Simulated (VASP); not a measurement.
What PBE and r²SCAN cost for IrGaAl3

The system is a crystal of composition IrGaAl3. A run at the r²SCAN level (5 atoms, 12×12×8 k mesh) finished in 15 min in VASP, with 1 MPI rank on an AMD EPYC (Zen 5).

Cell: 5 atoms, space group P3m1, edges of 4.329, 4.329 and 5.146 Å, angles of 90°, 90° and 120°, 16.70 Å³ per atom. Single points with forces and stress, computed with VASP 6.6.1. Settings: a 12×12×8 k mesh; no spin polarisation.

Method  Basis                       Gap (eV)  Pressure (GPa)  Largest force (eV/Å)  Wall time  Hardware                                         Notes
PBE     PAW (Al, Ga_d, Ir), 520 eV  none      0.0             0.009                 2.5 min    1 MPI rank, Intel Xeon 6975P-C (Granite Rapids)
r²SCAN  PAW (Al, Ga_d, Ir), 550 eV  none      −3.3            0.029                 15 min     1 MPI rank, AMD EPYC (Zen 5)                     also fields on a grid

No cost ratio is given, since the runs differ in hardware and settings. The time of r²SCAN includes a first step with PBE, which took 3.3 min. A busy host probably lengthened the run of PBE.

Each step of the r²SCAN run was launched with:
    mpirun -np 1 vasp_std > vasp.out

Times are wall-clock times, each measured once on a shared host, where other jobs can slow it. Results belong to these settings; their convergence is not shown here.
